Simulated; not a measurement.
# The cost of calculations on Si2H3O2Cl

Si2H3O2Cl has 8 atoms, and is taken here as neutral and with spin multiplicity 1. A run at the CCSD(T)/def2-SVP level (97 basis functions) needed 5.1 s, on 1 thread of an Intel Xeon 6975P-C (Granite Rapids). Every run below took under ten seconds.

Neighbour distances: Si–Cl 2.05 Å, Si–Si 2.40 Å, Si–O 1.68 to 1.70 Å, Si–H 1.47 to 1.48 Å. Single points, run with an electronic-structure code. Each run used 1 thread of an Intel Xeon 6975P-C (Granite Rapids).
- PBE0 (def2-TZVPD, 239 functions; also forces): 9.3 s; energy −1191.19334 hartree, HOMO–LUMO gap 8.37 eV, dipole 1.31 D
- MP2 (def2-TZVPP, 230 functions; 17 frozen orbitals): 5.7 s; energy −1190.05005 hartree, correlation energy −0.88474 hartree
- CCSD(T) (def2-SVP, 97 functions; 17 frozen orbitals): 5.1 s; energy −1189.31848 hartree, correlation energy −0.73318 hartree

No ratio to PBE0/def2-TZVPD is drawn for MP2/def2-TZVPP or CCSD(T)/def2-SVP, since the runs differ in settings.

Another geometry was used too. Neighbour distances: Si–Cl 1.96 Å, Si–Si 2.40 Å, Si–O 1.66 to 1.67 Å, Si–H 1.44 Å. Single point, computed with an electronic-structure code. Settings: def2-SVP (97 functions); no search from other starts. r²SCAN-D4 took 1.6 s on 1 thread of an Intel Xeon 6975P-C (Granite Rapids). Result: energy −1191.01685 hartree, HOMO–LUMO gap 6.98 eV.

The CCSD(T)/def2-SVP run was launched with `dft run input.yaml --threads 1 --pin off --max-ram 2610MiB --events-out events.jsonl --progress --plain --runs-dir runs`.

Times are wall-clock times, each measured once on a host shared with other jobs, which makes it rough. The times of the program are those of a development build of December 2026. Unless noted, its times include a search for a lower state from other starts. Results belong to these settings; their convergence is not shown here.
